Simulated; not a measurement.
# The cost of calculations on Hg4SiS6

The system is a periodic cell of composition Hg4SiS6. A run at the r²SCAN level (22 atoms, 5×5×3 k mesh) needed 2.3 min, on 1 thread of an AMD EPYC 9R45 (Zen 5).

Starting cell: 22 atoms, space group Cc, edges of 7.103, 7.103 and 12.279 Å, angles of 107°, 107° and 60°, 22.96 Å³ per atom. Relaxation of the atoms, computed with an electronic-structure code. Further output: populations and field gradients. Settings: plane waves to 420 eV with PAW; a 5×5×3 k mesh; no spin polarisation. PBE took 4.8 min on 1 thread of an AMD EPYC 9R45 (Zen 5). Result: gap 0.44 eV.

Cell: 22 atoms, space group Cc, edges of 7.103, 7.103 and 12.279 Å, angles of 107°, 107° and 60°, 22.96 Å³ per atom. Single point with forces, stress, populations and field gradients, run with an electronic-structure code. Settings: plane waves to 500 eV with PAW; a 5×5×3 k mesh; no spin polarisation. r²SCAN took 2.3 min on 1 thread of an AMD EPYC 9R45 (Zen 5). Result: gap 0.71 eV, pressure 1.2 GPa, largest force 0.204 eV/Å.

The r²SCAN run was launched with `dft run input.yaml --threads 1 --pin off --max-ram 3072MiB --backend cpu --events-out ev --progress --plain --runs-dir out`.

Each time is the wall time of a single run on a host shared with other jobs, which makes it rough. The program was a development build of December 2026, and later builds may differ in speed. Gaps are read on the k mesh, which can miss the band edges. The results hold for the settings shown, and need not be converged.
